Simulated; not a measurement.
Ti3Si3 at 5 levels of theory: results, times and hardware

Ti3Si3 has 6 atoms, and is taken here as neutral and with spin multiplicity 1. A run at the HSE06-D4/def2-TZVP level (246 basis functions) took 8.5 s, on 4 threads of an AMD EPYC 7B13 (Zen 3), building on an earlier run. Every run below took under a minute.

Neighbour distances: Ti–Ti 1.96 to 2.65 Å, Ti–Si 2.42 to 2.62 Å, Si–Si 2.41 to 2.47 Å. Single points, computed with an electronic-structure code. Settings: def2-TZVP (246 functions); no search from other starts; started from an earlier run. Each one ran with 4 threads of an AMD EPYC 7B13 (Zen 3).

Method     Energy (hartree)  HOMO–LUMO gap (eV)  Dipole (D)  Wall time  Notes
PBE-D4     −3415.71874       0.82                6.01        5.0 s      also forces
revPBE-D4  −3416.34655       0.84                –           4.8 s
r²SCAN-D4  −3416.58274       0.90                –           12 s
HSE06-D4   −3415.70816       1.54                –           8.5 s
PBE0-D4    −3415.74854       2.27                –           13 s

No ratio to PBE-D4 is drawn for r²SCAN-D4, HSE06-D4 or PBE0-D4, since the runs differ in settings.

The HSE06-D4 run was launched with:
    dft run in.yaml --threads 4 --pin off --events-out ev --progress --plain --max-ram 4787MiB

Times are wall-clock times, each measured once on a shared host, where other jobs can slow it. The times of the program are those of a development build of December 2026. Results belong to these settings; their convergence is not shown here.
